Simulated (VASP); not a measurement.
# Cl at 3 levels of theory: results, times and hardware

The system is a crystal of composition Cl. A run at the r²SCAN level (12 atoms, 3×3×3 k mesh) needed 12 min in VASP, with 1 MPI rank on an Intel Xeon.

Cell: 12 atoms, space group R-3m, edges of 8.129 Å, angles of 58.1°, 30.28 Å³ per atom. Single points with forces and stress, run with VASP 6.6.1. Settings: a 3×3×3 k mesh; no spin polarisation.

| Method | Basis | Gap (eV) | Pressure (GPa) | Largest force (eV/Å) | Wall time | Hardware | Notes |
| --- | --- | --- | --- | --- | --- | --- | --- |
| PBE | PAW (Cl), 520 eV | none | 0.5 | 1.453 | 67 s | 1 MPI rank, Intel Xeon 6975P-C (Granite Rapids) | also fields on a grid |
| PBEsol | PAW (Cl), 500 eV | none | −1.5 | 1.297 | 4.9 min | 1 MPI rank, AMD EPYC 7R13 (Zen 3) | also fields on a grid |
| r²SCAN | PAW (Cl), 550 eV | none | 0.0 | 1.613 | 12 min | 1 MPI rank, Intel Xeon |  |

No ratio to PBE is drawn for r²SCAN, since the runs differ in hardware and settings. The forces show that the atoms are well away from equilibrium. The time of r²SCAN includes a first step with PBE, which took 2.8 min.

Starting cell: 1 atom, space group R-3m, edges of 2.819 Å, angles of 85.5°, 22.21 Å³ per atom. Relaxation of cell and atoms, run with VASP 6.6.1. Settings: plane waves to 550 eV with PAW (Cl); a 21×21×21 k mesh; no spin polarisation. r²SCAN took 32 min with 1 MPI rank on an Intel Xeon. Result: relaxed volume 22.77 Å³/atom, no gap.

The time of r²SCAN includes a first relaxation with PBE, which took 7.7 min.

Each step of the r²SCAN (single point) run was launched with `mpirun -np 1 vasp_std > vasp.out`.

Times are wall-clock times, each measured once on a shared host, where other jobs can slow it. Results belong to these settings; their convergence is not shown here.
